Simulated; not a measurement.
# Timings for C3H9PSSi2: HF and r²SCAN

C3H9PSSi2 (SMILES C=C[Si]1(P)C[SiH2]S1) has 16 atoms, and is taken here as neutral and with spin multiplicity 1. A run at the r²SCAN-D4/def2-SVP level (159 basis functions) took 3.6 s, on 4 threads of an Arm Neoverse V1. Every run below took under ten seconds.

Neighbour distances include: Si–S 2.16 to 2.20 Å, Si–P 2.25 Å, Si–C 1.88 to 1.92 Å, C–C 1.32 Å. Single points, computed with an electronic-structure code. Hardware for each run: 4 threads of an Arm Neoverse V1.

| Method | Basis | Energy (hartree) | Wall time | Notes |
| --- | --- | --- | --- | --- |
| r²SCAN-D4 | def2-SVP (159 functions) | −1437.64038 | 3.6 s | no search from other starts |
| HF | STO-3G (60 functions) | −1418.80301 | 0.43 s |  |

No cost ratio is given, since the runs differ in settings.

The r²SCAN-D4/def2-SVP run was launched with `dft run input.yaml --threads 4 --pin off --max-ram 7830MiB --events-out events.jsonl --progress --plain --runs-dir runs`.

Each time is the wall time of a single run on a shared host, where other jobs can slow it. The program was a development build of December 2026, and later builds may differ in speed. Unless noted, its times include a search for a lower state from other starts. Results belong to these settings; their convergence is not shown here.
